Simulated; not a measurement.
# What r²SCAN and PBE0 cost for C3H5LiO

C3H5LiO (SMILES [Li][O]C(=C)C) has 10 atoms, and is taken here as neutral and with spin multiplicity 3, which need not be its ground state. A run at the PBE0/def2-TZVPD level (213 basis functions) took 54 s, on 1 thread of an Arm Neoverse V2. Every run below took under a minute.

Neighbour distances: C–O 1.32 Å, C–C 1.35 to 1.51 Å, Li–O 1.59 Å, C–H 1.09 to 1.10 Å. Single point, computed with an electronic-structure code. Settings: def2-TZVPD (213 functions); unrestricted. PBE0 took 54 s on 1 thread of an Arm Neoverse V2. Result: energy −199.81101 hartree.

Another geometry was used too. Neighbour distances: C–O 1.33 Å, C–C 1.33 to 1.51 Å, Li–O 1.55 Å, C–H 1.07 to 1.09 Å. Single point, computed with an electronic-structure code. Settings: def2-SVP (90 functions); unrestricted; no search from other starts. r²SCAN-D4 took 9.0 s on 1 thread of an Arm Neoverse V2. Result: energy −199.71111 hartree.

The PBE0/def2-TZVPD run was launched with `dft run input.yaml --threads 1 --pin off --max-ram 2610MiB --events-out events.jsonl --progress --plain --runs-dir runs`.

Times are wall-clock times, each measured once on a shared host, where other jobs can slow it. The program was a development build of December 2026, and later builds may differ in speed. Unless noted, its times include a search for a lower state from other starts. Results belong to these settings; their convergence is not shown here.
